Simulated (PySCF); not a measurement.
What mPW1PW91 and PBE0 cost for CH10F2OS4Si5

CH10F2OS4Si5 (SMILES CO[SiH]1S[SiH](F)S[SiH]([SiH3])S[SiH](F)S1) has 23 atoms, and is taken here as neutral and with spin multiplicity 1. A run at the PBE0/def2-SVP level (268 basis functions) finished in 80 s in PySCF, on 1 thread of an Intel Xeon Platinum 8488C (Sapphire Rapids). Every run below took under five minutes.

Neighbour distances include: Si–S 2.11 to 2.21 Å, Si–Si 2.33 Å, Si–F 1.60 to 1.61 Å, Si–O 1.61 Å. NMR calculation with field gradients, run with PySCF 2.14.0 (with in-house routines). Settings: 6-31G* (238 functions); density fitting. mPW1PW91 took 2.6 min on 1 thread of an Intel Xeon Platinum 8488C (Sapphire Rapids). Result: mean C shielding 145.7 ppm, mean H shielding 27.69 ppm, HOMO–LUMO gap 6.52 eV.

The geometry is the same as above. Single point, computed with PySCF 2.14.0 (with in-house routines). Settings: def2-SVP (268 functions); density fitting. PBE0 took 80 s on 1 thread of an Intel Xeon Platinum 8488C (Sapphire Rapids). Result: energy −3356.97030 hartree, HOMO–LUMO gap 6.56 eV, dipole 2.46 D.

Times are wall-clock times, each measured once on a host shared with other jobs, which makes it rough. The results hold for the settings shown, and need not be converged.
